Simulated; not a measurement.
# The cost of calculations on CGe4

CGe4 has 5 atoms, and is taken here as neutral and with spin multiplicity 1. A run at the CCSD(T)/def2-SVP level (142 basis functions) needed 35 s, on 4 threads of an Arm Neoverse V2, building on an earlier run. Every run below took under a minute.

Neighbour distances: Ge–Ge 2.46 to 2.93 Å, Ge–C 1.82 to 2.02 Å. Single points, computed with an electronic-structure code. Settings: no search from other starts; started from an earlier run. Hardware for each run: 4 threads of an Arm Neoverse V2.

| Method | Basis | Energy (hartree) | Correlation energy (hartree) | HOMO–LUMO gap (eV) | Dipole (D) | Wall time | Notes |
| --- | --- | --- | --- | --- | --- | --- | --- |
| PBE-D4 | def2-TZVP (223 functions) | −8344.82923 | – | 1.16 | 0.73 | 3.2 s | also forces |
| r²SCAN-D4 | def2-TZVP (223 functions) | −8346.04453 | – | 1.35 | – | 6.5 s |  |
| B3LYP-D4 | def2-TZVP (223 functions) | −8346.29335 | – | 2.16 | – | 6.5 s |  |
| HSE06-D4 | def2-TZVP (223 functions) | −8345.01694 | – | 1.76 | – | 6.5 s |  |
| PBE0-D4 | def2-TZVP (223 functions) | −8345.01445 | – | 2.48 | – | 6.5 s |  |
| CCSD(T) | def2-SVP (142 functions) | −8339.19415 | −1.02797 | – | – | 35 s | 37 frozen orbitals |

No ratio to PBE-D4/def2-TZVP is drawn for the higher levels, since the runs differ in settings.

The CCSD(T)/def2-SVP run was launched with `dft run in.yaml --threads 4 --pin off --events-out ev --progress --plain --max-ram 4787MiB`.

Times are wall-clock times, each measured once on a shared host, where other jobs can slow it. The program was a development build of December 2026, and later builds may differ in speed. The results hold for the settings shown, and need not be converged.
